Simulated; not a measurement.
# Timings for CH4N2OSi: SVWN5 and B97M-V

CH4N2OSi has 9 atoms, and is taken here with a charge of +1 and with spin multiplicity 2. A run at the B97M-V/aug-cc-pVDZ level (155 basis functions) needed 30 s, on 2 threads of an Arm Neoverse V1. Every run below took under a minute.

Neighbour distances include: Si–O 1.69 Å, Si–N 1.72 Å, Si–C 2.20 Å, C–O 1.39 Å. Single point, run with an electronic-structure code. Settings: aug-cc-pVDZ (155 functions); unrestricted. B97M-V took 30 s on 2 threads of an Arm Neoverse V1. Result: energy −514.33186 hartree.

Another geometry was used too. Neighbour distances include: Si–O 1.76 Å, Si–N 1.80 Å, Si–C 2.06 Å, C–O 1.18 Å. The geometry need not be a minimum. Single point, computed with an electronic-structure code. Settings: 6-31G* (82 functions); unrestricted. SVWN5 took 1.2 s on 2 threads of an Arm Neoverse V1. Result: energy −511.40610 hartree.

The B97M-V/aug-cc-pVDZ run was launched with `dft run in.yaml --threads 2 --pin off --events-out ev --progress --plain --max-ram 4352MiB`.

Each time is the wall time of a single run on a shared host, where other jobs can slow it. The program was a development build of December 2026, and later builds may differ in speed. Unless noted, its times include a search for a lower state from other starts. The results hold for the settings shown, and need not be converged.
